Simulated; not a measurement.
The cost of calculations on MgGeSiH4

MgGeSiH4 has 7 atoms, and is taken here as neutral and with spin multiplicity 1. A run at the r²SCAN-D4/def2-SVP level (88 basis functions) finished in 2.5 s, on 1 thread of an Arm Neoverse V2. Every run below took under ten seconds.

Neighbour distances: Ge–Si 2.40 Å, Mg–Ge 2.54 Å, Si–H 1.53 Å, Mg–H 1.57 to 1.91 Å. No bond of normal length joins MgGeSiH3 and H, which come within 2.05 Å. Single points, computed with an electronic-structure code. Each run used 1 thread of an Arm Neoverse V2.

Method     Basis                    Energy (hartree)  Wall time  Notes
r²SCAN-D4  def2-SVP (88 functions)  −2568.36153       2.5 s      no search from other starts
HF         STO-3G (40 functions)    −2536.57207       0.20 s

No cost ratio is given, since the runs differ in settings.

The r²SCAN-D4/def2-SVP run was launched with:
    dft run input.yaml --threads 1 --pin off --max-ram 2610MiB --events-out events.jsonl --progress --plain --runs-dir runs

Each time is the wall time of a single run on a host shared with other jobs, which makes it rough. The program was a development build of December 2026, and later builds may differ in speed. Unless noted, its times include a search for a lower state from other starts. Results belong to these settings; their convergence is not shown here.
